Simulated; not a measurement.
# C2H8MgSn: results and run times by method

C2H8MgSn (SMILES C[CH2][SnH2][MgH]) has 12 atoms, and is taken here as neutral and with spin multiplicity 1. A run at the CCSD(T)/def2-SVP level (112 basis functions) finished in 21 s, on 2 threads of an Arm Neoverse V1. Every run below took under a minute.

Neighbour distances include: Mg–Sn 2.76 Å, Sn–C 2.19 Å, C–C 1.52 Å, Sn–H 1.73 Å. Single points, run with an electronic-structure code. Settings: core potential. Each one ran with 2 threads of an Arm Neoverse V1.
- MP2 (def2-TZVPP, 256 functions; 7 frozen orbitals): 7.5 s; energy −494.25414 hartree, correlation energy −0.89996 hartree
- CCSD(T) (def2-SVP, 112 functions; 7 frozen orbitals): 21 s; energy −493.71412 hartree, correlation energy −0.52679 hartree

No ratio is drawn from the two times, since the runs differ in settings.

Another geometry was used too. Neighbour distances include: Mg–Sn 2.64 Å, Sn–C 2.22 Å, C–C 1.52 Å, Sn–H 1.69 to 1.71 Å. Single point, computed with an electronic-structure code. Settings: def2-SVP (112 functions); no search from other starts; core potential. r²SCAN-D4 took 2.7 s on 2 threads of an Arm Neoverse V1. Result: energy −495.22263 hartree.

The CCSD(T)/def2-SVP run was launched with `dft run input.yaml --threads 2 --pin off --max-ram 4350MiB --events-out events.jsonl --progress --plain --runs-dir runs`.

Times are wall-clock times, each measured once on a host shared with other jobs, which makes it rough. The program was a development build of December 2026, and later builds may differ in speed. Unless noted, its times include a search for a lower state from other starts. The results hold for the settings shown, and need not be converged.
